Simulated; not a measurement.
# Timings for CBInO: HF and r²SCAN

CBInO (SMILES B#C[O][In]) has 4 atoms, and is taken here as neutral and with spin multiplicity 1. A run at the r²SCAN-D4/def2-SVP level (68 basis functions) took 3.9 s, on 1 thread of an Arm Neoverse N1.

Neighbour distances: In–O 1.97 Å, C–O 1.31 Å, B–C 1.33 Å. Single points, run with an electronic-structure code. Hardware for each run: 1 thread of an Arm Neoverse N1.
- r²SCAN-D4 (def2-SVP, 68 functions; no search from other starts; core potential): 3.9 s; energy −327.99420 hartree
- HF (STO-3G, 42 functions): 2.0 s; energy −5818.20329 hartree

No ratio is drawn from the two times, since the runs differ in settings.

The r²SCAN-D4/def2-SVP run was launched with `dft run input.yaml --threads 1 --pin off --max-ram 2610MiB --events-out events.jsonl --progress --plain --runs-dir runs`.

Times are wall-clock times, each measured once on a shared host, where other jobs can slow it. The program was a development build of December 2026, and later builds may differ in speed. Unless noted, its times include a search for a lower state from other starts. The results hold for the settings shown, and need not be converged.
